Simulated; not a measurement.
# How long does CCSD(T) take for C3H4AlF?

C3H4AlF has 9 atoms, and is taken here with a charge of +1 and with spin multiplicity 2. A run at the CCSD(T)/aug-cc-pVDZ level (155 basis functions) took 2.3 min, on 2 threads of an AMD EPYC 7B13 (Zen 3). Every run below took under five minutes.

Neighbour distances include: Al–C 1.89 to 1.96 Å, C–F 1.38 Å, C–C 1.34 to 1.49 Å, Al–H 1.58 Å. Single points, run with an electronic-structure code. Settings: unrestricted. Hardware for each run: 2 threads of an AMD EPYC 7B13 (Zen 3).

| Method | Basis | Energy (hartree) | Correlation energy (hartree) | Wall time | Notes |
| --- | --- | --- | --- | --- | --- |
| MP2 | def2-SVPD (139 functions) | −457.28571 | −0.62638 | 12 s | 9 frozen orbitals; also forces |
| CCSD(T) | aug-cc-pVDZ (155 functions) | −457.62352 | −0.70643 | 2.3 min | 9 frozen orbitals |

No cost ratio is given, since the runs differ in settings.

The CCSD(T)/aug-cc-pVDZ run was launched with `dft run in.yaml --threads 2 --pin off --events-out ev --progress --plain --max-ram 4352MiB`.

Times are wall-clock times, each measured once on a host shared with other jobs, which makes it rough. The program was a development build of December 2026, and later builds may differ in speed. Unless noted, its times include a search for a lower state from other starts. Results belong to these settings; their convergence is not shown here.
